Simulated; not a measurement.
C17H40Si17: results and run times by method

C17H40Si17 has 74 atoms, and is taken here with a charge of +1 and with spin multiplicity 2. A run at the PBE0-D4/def2-SVP level (744 basis functions) finished in 50 s, on one NVIDIA H100 GPU and 4 threads of an AMD EPYC 7R13 (Zen 3). Every run below took under a minute.

Neighbour distances: Si–C 1.89 to 1.91 Å, Si–H 1.51 Å, C–H 1.11 Å. Single points, run with an electronic-structure code. Settings: def2-SVP (744 functions); unrestricted; no search from other starts; density fitting. Each one ran with one NVIDIA H100 GPU and 4 threads of an AMD EPYC 7R13 (Zen 3).

Method        Energy (hartree)  Wall time  Notes
PBE-D4        −5588.23847       16 s       started from an earlier run
CAM-B3LYP-D4  −5591.28115       42 s       started from an earlier run
PBE0-D4       −5588.86036       50 s

No ratio to PBE-D4 is drawn for CAM-B3LYP-D4 or PBE0-D4, because of different settings or a start from an earlier run.

The PBE0-D4 run was launched with:
    dft run in.yaml --threads 4 --pin off --events-out ev --progress --plain --max-ram 46080MiB --backend cuda --devices 0, --max-vram 37GiB

Times are wall-clock times, each measured once on a shared host, where other jobs can slow it. Other jobs may have used the GPU too. The program was a development build of December 2026, and later builds may differ in speed. The results hold for the settings shown, and need not be converged.
